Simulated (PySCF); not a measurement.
# What ωB97X-D and PBE0 cost for C7H14Ge

C7H14Ge (SMILES [GeH3][CH]1CC12CCCC2) has 22 atoms, and is taken here as neutral and with spin multiplicity 1. An NMR calculation at the PBE0/pcSseg-1 level (230 basis functions) took 62 s in PySCF, on 1 thread of an Arm Neoverse V1. Every run below took under five minutes.

Neighbour distances: Ge–C 1.95 Å, C–C 1.49 to 1.53 Å, Ge–H 1.49 to 1.50 Å, C–H 1.08 to 1.10 Å. NMR calculations, computed with PySCF 2.14.0 (with in-house routines). Settings: pcSseg-1 (230 functions); density fitting. Hardware for each run: 1 thread of an Arm Neoverse V1.

| Method | Mean C shielding (ppm) | Mean H shielding (ppm) | HOMO–LUMO gap (eV) | Wall time | Notes |
| --- | --- | --- | --- | --- | --- |
| PBE0 | 157.2 | 29.85 | 8.83 | 62 s | also field gradients and fields on a grid |
| ωB97X-D | 158.5 | 29.98 | 12.41 | 65 s | continuum solvent, acetonitrile |

No cost ratio is given, since the runs differ in settings.

Times are wall-clock times, each measured once on a shared host, where other jobs can slow it. Results belong to these settings; their convergence is not shown here.
